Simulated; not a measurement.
What PBE and CCSDTQ cost for AlAsH2

AlAsH2 has 4 atoms, and is taken here as neutral and with spin multiplicity 5, which need not be its ground state. A run at the CCSDTQ/cc-pVDZ level (55 basis functions) took 39 s, on one NVIDIA H100 GPU and 2 threads of an AMD EPYC 7R13 (Zen 3).

Neighbour distances: Al–As 2.44 Å, Al–H 1.59 Å. Single points, computed with an electronic-structure code. Settings: cc-pVDZ (55 functions).

Method    Energy (hartree)  Correlation energy (hartree)  Wall time  Hardware                                            Notes
PBE       −2478.81140       –                             4.3 s      1 thread, AMD EPYC 7R13 (Zen 3)                     unrestricted
r²SCAN    −2479.25121       –                             10 s       1 thread, AMD EPYC 7R13 (Zen 3)                     unrestricted
HF        −2477.11310       –                             2.1 s      1 thread, AMD EPYC 7R13 (Zen 3)                     unrestricted
B3LYP     −2479.34777       –                             2.0 s      1 thread, AMD EPYC 7R13 (Zen 3)                     unrestricted
PBE0      −2478.90163       –                             2.0 s      1 thread, AMD EPYC 7R13 (Zen 3)                     unrestricted
ωB97M-V   −2479.13258       –                             7.0 s      1 thread, AMD EPYC 7R13 (Zen 3)                     unrestricted
B2PLYP    −2478.73916       –                             2.8 s      1 thread, AMD EPYC 7R13 (Zen 3)                     19 frozen orbitals; unrestricted
RPA@PBE   −2477.36645       −0.28543                      6.5 s      1 thread, AMD EPYC 7R13 (Zen 3)                     19 frozen orbitals; unrestricted
CCSD(T)   −2477.27733       −0.16423                      3.2 s      1 thread, AMD EPYC 7R13 (Zen 3)                     19 frozen orbitals; unrestricted
CCSDT(Q)  −2477.27862       −0.16551                      13 s       1 thread, AMD EPYC 7R13 (Zen 3)                     19 frozen orbitals; unrestricted
CCSDTQ    −2477.27805       −0.16777                      39 s       1 × NVIDIA H100 + 2 threads, AMD EPYC 7R13 (Zen 3)  19 frozen orbitals; restricted open-shell

No ratio to PBE is drawn for the higher levels, because of different hardware or settings or searches for a lower state. CCSDT(Q) lies 1.29 millihartree below CCSD(T).

The CCSDTQ run was launched with:
    dft run in.yaml --threads 2 --pin off --events-out ev --progress --plain --max-ram 23808MiB --backend cuda --devices 0, --max-vram 18GiB

Times are wall-clock times, each measured once on a shared host, where other jobs can slow it. Other jobs may have used the GPU too. The times of the program are those of a development build of December 2026. Unless noted, its times include a search for a lower state from other starts. The results hold for the settings shown, and need not be converged.
